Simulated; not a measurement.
# The cost of calculations on SbS

The system is a crystal of composition SbS. A run at the r²SCAN level (16 atoms, 4×4×4 k mesh) finished in 2.1 min, on 1 thread of an Intel Xeon Platinum 8559C (Emerald Rapids). Every run below took under ten minutes.

Cell: 16 atoms, space group P-42_1c, edges of 9.503, 9.503 and 7.668 Å, angles of 90°, 43.27 Å³ per atom. Single points with forces and stress, run with an electronic-structure code. Settings: a 4×4×4 k mesh; no spin polarisation. Each one ran with 1 thread of an Intel Xeon Platinum 8559C (Emerald Rapids).
- PBE (plane waves to 420 eV with PAW; also DOS, populations and fields on a grid): 5.1 min; gap 1.43 eV, pressure 0.0 GPa, largest force 0.011 eV/Å
- r²SCAN (plane waves to 500 eV with PAW): 2.1 min; gap 1.69 eV, pressure −0.9 GPa, largest force 0.244 eV/Å

No ratio is drawn from the two times, since the runs differ in settings.

The r²SCAN run was launched with `dft run input.yaml --threads 1 --pin off --max-ram 2560MiB --backend cpu --events-out ev --progress --plain --runs-dir out`.

Times are wall-clock times, each measured once on a shared host, where other jobs can slow it. The program was a development build of December 2026, and later builds may differ in speed. Gaps are read on the k mesh, which can miss the band edges. The results hold for the settings shown, and need not be converged.
